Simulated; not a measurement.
# C2HF2N at 3 levels of theory: results, times and hardware

C2HF2N (SMILES FC1(F)C=N1) has 6 atoms, and is taken here as neutral and with spin multiplicity 1. A run at the CCSD(T)/def2-SVP level (75 basis functions) finished in 1.4 s, on 2 threads of an Arm Neoverse V2. Every run below took under ten seconds.

Neighbour distances: C–F 1.33 Å, C–N 1.28 to 1.43 Å, C–C 1.41 Å, C–H 1.09 Å. Single points, run with an electronic-structure code. Hardware for each run: 2 threads of an Arm Neoverse V2.

| Method | Basis | Energy (hartree) | Correlation energy (hartree) | Wall time | Notes |
| --- | --- | --- | --- | --- | --- |
| MP2 | def2-TZVPP (169 functions) | −330.69261 | −0.99293 | 1.8 s | 5 frozen orbitals |
| CCSD(T) | def2-SVP (75 functions) | −330.11358 | −0.81756 | 1.4 s | 5 frozen orbitals |

No ratio is drawn from the two times, since the runs differ in settings.

Another geometry was used too. Neighbour distances: C–F 1.34 Å, C–N 1.27 to 1.45 Å, C–C 1.43 Å, C–H 1.06 Å. Single point, run with an electronic-structure code. Settings: def2-SVP (75 functions); no search from other starts. r²SCAN-D4 took 0.86 s on 2 threads of an Arm Neoverse V2. Result: energy −330.75350 hartree, HOMO–LUMO gap 4.51 eV.

The CCSD(T)/def2-SVP run was launched with `dft run input.yaml --threads 2 --pin off --max-ram 5220MiB --events-out events.jsonl --progress --plain --runs-dir runs`.

Times are wall-clock times, each measured once on a host shared with other jobs, which makes it rough. The program was a development build of December 2026, and later builds may differ in speed. Unless noted, its times include a search for a lower state from other starts. Results belong to these settings; their convergence is not shown here.
